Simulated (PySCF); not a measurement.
# C3H7FOSi: results and run times by method

C3H7FOSi has 13 atoms, and is taken here as neutral and with spin multiplicity 1. An NMR calculation at the B3LYP/pcSseg-1 level (144 basis functions) finished in 14 s in PySCF, on 1 thread of an Arm Neoverse V1. Every run below took under a minute.

Neighbour distances include: Si–O 1.70 Å, Si–C 1.86 to 2.31 Å, C–F 1.37 Å, C–O 1.43 Å. NMR calculations, run with PySCF 2.14.0 (with in-house routines). Settings: pcSseg-1 (144 functions); density fitting. Hardware for each run: 1 thread of an Arm Neoverse V1.

| Method | Mean C shielding (ppm) | Mean H shielding (ppm) | HOMO–LUMO gap (eV) | Wall time |
| --- | --- | --- | --- | --- |
| KT2 | 123.8 | 27.90 | 5.59 | 21 s |
| PBE | 119.8 | 27.93 | 5.61 | 20 s |
| B3LYP | 120.2 | 28.25 | 7.60 | 14 s |
| CAM-B3LYP | 124.0 | 28.23 | 10.52 | 19 s |
| PBE0 | 126.9 | 28.12 | 8.03 | 15 s |

At the same numerical settings on the same kind of machine, B3LYP took about 0.66 times as long as KT2. A ratio under one can come from fewer iterations or a quieter host. No ratio to KT2 is drawn for PBE0, because of possibly different loads on the hosts.

Each time is the wall time of a single run on a shared host, where other jobs can slow it. Results belong to these settings; their convergence is not shown here.
